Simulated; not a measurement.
# Ba2CaF6 at 2 levels of theory: results, times and hardware

The system is a crystal of composition Ba2CaF6. A relaxation of cell and atoms at the r²SCAN level (9 atoms, 6×6×6 k mesh) finished in 2.0 min, on 2 threads of an Arm Neoverse V2. Every run below took under five minutes.

Starting cell: 9 atoms, space group Immm, edges of 4.202, 5.943 and 7.279 Å, angles of 114.1°, 106.8° and 90°, 17.49 Å³ per atom. Relaxation of cell and atoms, computed with an electronic-structure code. Settings: plane waves to 500 eV with PAW; a 6×6×6 k mesh; no spin polarisation. r²SCAN took 2.0 min on 2 threads of an Arm Neoverse V2. Result: relaxed volume 17.56 Å³/atom, gap 7.29 eV.

Starting cell: 9 atoms, space group Immm, edges of 4.243, 6.001 and 7.350 Å, angles of 114.1°, 106.8° and 90°, 18.01 Å³ per atom. Relaxation of cell and atoms, computed with an electronic-structure code. Settings: plane waves to 420 eV with PAW; a 6×6×6 k mesh; no spin polarisation. PBE took 21 s on 2 threads of an AMD EPYC 9R45 (Zen 5). Result: relaxed volume 18.09 Å³/atom, gap 6.62 eV.

The r²SCAN run was launched with `dft run input.yaml --threads 2 --pin off --max-ram 5120MiB --backend cpu --events-out ev --progress --plain --runs-dir out`.

Times are wall-clock times, each measured once on a shared host, where other jobs can slow it. The times of the program are those of a development build of December 2026. Gaps are read on the k mesh, which can miss the band edges. The results hold for the settings shown, and need not be converged.
